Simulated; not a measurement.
What HF and r²SCAN cost for CHS2Si

CHS2Si (SMILES S=C[Si]=S) has 5 atoms, and is taken here as neutral and with spin multiplicity 2. A run at the r²SCAN-D4/def2-SVP level (73 basis functions) finished in 2.2 s, on 2 threads of an Intel Xeon Platinum 8259CL (Cascade Lake).

Neighbour distances: Si–S 1.98 Å, C–S 1.70 Å, Si–C 1.80 Å, C–H 1.08 Å. Single points, run with an electronic-structure code. Settings: unrestricted. Each run used 2 threads of an Intel Xeon Platinum 8259CL (Cascade Lake).

Method     Basis                    Energy (hartree)  Wall time  Notes
r²SCAN-D4  def2-SVP (73 functions)  −1124.05777       2.2 s      no search from other starts
HF         STO-3G (33 functions)    −1109.80907       2.6 s

No cost ratio is given, since the runs differ in settings. ⟨S²⟩ of the unrestricted determinant reaches 1.65, against 0.75 for a pure spin state.

The r²SCAN-D4/def2-SVP run was launched with:
    dft run input.yaml --threads 2 --pin off --max-ram 4350MiB --events-out events.jsonl --progress --plain --runs-dir runs

Times are wall-clock times, each measured once on a shared host, where other jobs can slow it. The program was a development build of December 2026, and later builds may differ in speed. Unless noted, its times include a search for a lower state from other starts. Results belong to these settings; their convergence is not shown here.
